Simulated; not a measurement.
# Timings for W32NSe63: PBE, HSE06 and more

The system is a supercell of composition W32NSe63. A run at the HSE06 level (96 atoms, 1×1×1 shifted k mesh) took 4.6 min, on one NVIDIA H100 GPU and 4 threads of an AMD EPYC 7R13 (Zen 3), building on an earlier run.

Cell: 96 atoms, edges of 13.000, 13.000 and 12.826 Å, angles of 90°, 90° and 120°, 19.55 Å³ per atom. Single points with forces, run with an electronic-structure code. Settings: spin-polarised; total moment held. Each one ran with one NVIDIA H100 GPU and 4 threads of an AMD EPYC 7R13 (Zen 3).
- PBE (plane waves to 420 eV with PAW (an earlier set); 2×2×2 shifted mesh; started from an earlier run; also populations, field gradients and analysis of states): 77 s; gap 0.05 eV, largest force 0.097 eV/Å, net moment 1.00 μB
- r²SCAN (plane waves to 500 eV with PAW (an earlier set); 1×1×1 shifted mesh): 14 s; gap 0.26 eV, largest force 0.393 eV/Å, net moment 1.00 μB
- HSE06 (plane waves to 420 eV with PAW (an earlier set); 1×1×1 shifted mesh; started from an earlier run; also populations, field gradients and analysis of states): 4.6 min; gap 0.60 eV, largest force 0.637 eV/Å, net moment 1.00 μB

No ratio to PBE is drawn for r²SCAN or HSE06, since the runs differ in settings. At one k point in this cell, the results of HSE06 may be off.

Each time is the wall time of a single run on a host shared with other jobs, which makes it rough. Other jobs may have used the GPU too. The program was a development build of December 2026, and later builds may differ in speed. With spin, its times can include a search for a lower state. Gaps lie between the cell's highest filled and lowest empty level on the k mesh. Results belong to these settings; their convergence is not shown here.
